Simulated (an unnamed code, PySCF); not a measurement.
# What LDA and CCSD(T) cost for ZnPNH2O

ZnPNH2O has 6 atoms, and is taken here as neutral and with spin multiplicity 1. A run at the CCSD(T)/def2-TZVPP level (196 basis functions) needed 84 s in the unnamed code, on 2 threads of an Arm Neoverse V2. Every run below took under five minutes.

Neighbour distances include: Zn–P 2.56 Å, Zn–O 1.99 Å, Zn–N 1.97 Å, P–O 1.57 Å. Single points, run with the unnamed code. Each run used 2 threads of an Arm Neoverse V2.

| Method | Basis | Energy (hartree) | Correlation energy (hartree) | HOMO–LUMO gap (eV) | Dipole (D) | Wall time | Notes |
| --- | --- | --- | --- | --- | --- | --- | --- |
| LDA | def2-TZVPP (196 functions) | −2246.86963 | – | 1.18 | – | 1.8 s |  |
| BLYP-D4 | def2-TZVPP (196 functions) | −2252.06811 | – | 1.21 | – | 2.9 s |  |
| B97M-V | def2-TZVPP (196 functions) | −2251.51295 | – | 1.30 | – | 12 s |  |
| r²SCAN-D4 | def2-TZVPP (196 functions) | −2251.88428 | – | 1.32 | 2.54 | 7.5 s | also forces |
| HSE06-D4 | def2-TZVPP (196 functions) | −2251.45141 | – | 1.78 | – | 4.1 s |  |
| LC-ωPBE | def2-TZVPP (196 functions) | −2251.54356 | – | 6.08 | – | 3.1 s |  |
| PBE0-D4 | def2-TZVPP (196 functions) | −2251.46479 | – | 2.50 | – | 3.6 s |  |
| PBE-QIDH | def2-TZVPP (196 functions) | −2251.10495 | – | – | – | 6.0 s | 16 frozen orbitals |
| MP2 | def2-QZVPP (344 functions) | −2250.29785 | −1.19074 | – | – | 22 s | 16 frozen orbitals |
| RPA@PBE | def2-TZVPP (196 functions) | −2250.54651 | −1.58724 | – | – | 7.0 s | 16 frozen orbitals |
| CCSD(T) | def2-TZVPP (196 functions) | −2250.17126 | −1.12425 | – | – | 84 s | 16 frozen orbitals |

At the same numerical settings on the same kind of machine, PBE-QIDH/def2-TZVPP took about 3.4 times as long as LDA/def2-TZVPP, RPA@PBE/def2-TZVPP about 4.0 times and CCSD(T)/def2-TZVPP about 48 times. No ratio to LDA/def2-TZVPP is drawn for r²SCAN-D4/def2-TZVPP or MP2/def2-QZVPP, since the runs differ in settings.

Another geometry was used too. Neighbour distances include: Zn–P 2.66 Å, Zn–O 2.14 Å, Zn–N 2.24 Å, P–O 1.49 Å. Single point, computed with PySCF 2.14.0. Settings: 6-31G* (84 functions), G₀W₀@PBE. Result: HOMO–LUMO gap 5.83 eV.

The GW gap is that between quasiparticle levels.

The CCSD(T)/def2-TZVPP run was launched with `dft run in.yaml --threads 2 --pin off --events-out ev --progress --plain --max-ram 4352MiB`.

Times are wall-clock times, each measured once on a host shared with other jobs, which makes it rough. The times of the unnamed code are those of a development build of December 2026. Unless noted, its times include a search for a lower state from other starts. Results belong to these settings; their convergence is not shown here.
